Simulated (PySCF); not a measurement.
# C4H3NO4S: results and run times by method

C4H3NO4S (SMILES N#CC(=CC=O)S(=O)(=O)O) has 13 atoms, and is taken here as neutral and with spin multiplicity 1. An NMR calculation at the PBE0/pcSseg-1 level (192 basis functions) took 24 s in PySCF, on 1 thread of an Intel Xeon 6975P-C (Granite Rapids). Every run below took under a minute.

Neighbour distances include: S–O 1.43 to 1.61 Å, C–S 1.78 Å, C–O 1.20 Å, C–N 1.15 Å. NMR calculation, run with PySCF 2.14.0 (with in-house routines). Settings: pcSseg-1 (192 functions); density fitting. PBE0 took 24 s on 1 thread of an Intel Xeon 6975P-C (Granite Rapids). Result: mean C shielding 40.2 ppm, mean H shielding 23.92 ppm, HOMO–LUMO gap 4.70 eV.

The geometry is the same as above. Single point, run with PySCF 2.14.0 (with in-house routines). Settings: cc-pVDZ (159 functions); density fitting. r²SCAN took 26 s on 1 thread of an Intel Xeon 6975P-C (Granite Rapids). Result: energy −907.68295 hartree, HOMO–LUMO gap 2.54 eV, dipole 2.79 D.

Each time is the wall time of a single run on a host shared with other jobs, which makes it rough. The results hold for the settings shown, and need not be converged.
